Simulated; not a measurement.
# Timings for C2H6OSSi: LDA, CCSD(T) and more

C2H6OSSi (SMILES OC([SiH3])=CS) has 11 atoms, and is taken here as neutral and with spin multiplicity 1. A run at the CCSD(T)/def2-TZVPP level (261 basis functions) finished in 2.7 min, on 4 threads of an Arm Neoverse V1. Every run below took under five minutes.

Neighbour distances include: C–S 1.75 Å, Si–C 1.89 Å, C–O 1.36 Å, C–C 1.34 Å. Single points, run with an electronic-structure code. Each one ran with 4 threads of an Arm Neoverse V1.

| Method | Basis | Energy (hartree) | Correlation energy (hartree) | HOMO–LUMO gap (eV) | Dipole (D) | Wall time | Notes |
| --- | --- | --- | --- | --- | --- | --- | --- |
| LDA | def2-TZVPP (261 functions) | −838.96992 | – | 4.13 | – | 1.4 s |  |
| revPBE-D4 | def2-TZVPP (261 functions) | −842.63055 | – | 4.21 | – | 2.3 s |  |
| B97M-V | def2-TZVPP (261 functions) | −842.58310 | – | 4.64 | – | 9.0 s |  |
| r²SCAN-D4 | def2-TZVPP (261 functions) | −842.64383 | – | 4.57 | 1.95 | 5.0 s | also forces |
| CAM-B3LYP-D4 | def2-TZVPP (261 functions) | −842.73513 | – | 8.71 | – | 4.0 s |  |
| HSE06-D4 | def2-TZVPP (261 functions) | −842.32776 | – | 5.50 | – | 3.8 s |  |
| PBE0-D4 | def2-TZVPP (261 functions) | −842.35032 | – | 6.28 | – | 3.5 s |  |
| PBE-QIDH | def2-TZVPP (261 functions) | −842.14687 | – | – | – | 6.5 s | 13 frozen orbitals |
| MP2 | def2-QZVPP (491 functions) | −841.56127 | −0.92924 | – | – | 25 s | 13 frozen orbitals |
| RPA@PBE | def2-TZVPP (261 functions) | −841.98164 | −1.44338 | – | – | 6.0 s | 13 frozen orbitals |
| CCSD(T) | def2-TZVPP (261 functions) | −841.55852 | −0.95371 | – | – | 2.7 min | 13 frozen orbitals |

With matching settings and hardware, PBE-QIDH/def2-TZVPP took about 4.5 times as long as LDA/def2-TZVPP, RPA@PBE/def2-TZVPP about 4.1 times and CCSD(T)/def2-TZVPP about 110 times. No ratio to LDA/def2-TZVPP is drawn for r²SCAN-D4/def2-TZVPP or MP2/def2-QZVPP, since the runs differ in settings.

The CCSD(T)/def2-TZVPP run was launched with `dft run in.yaml --threads 4 --pin off --events-out ev --progress --plain --max-ram 10444MiB`.

Times are wall-clock times, each measured once on a shared host, where other jobs can slow it. The times of the program are those of a development build of December 2026. Unless noted, its times include a search for a lower state from other starts. The results hold for the settings shown, and need not be converged.
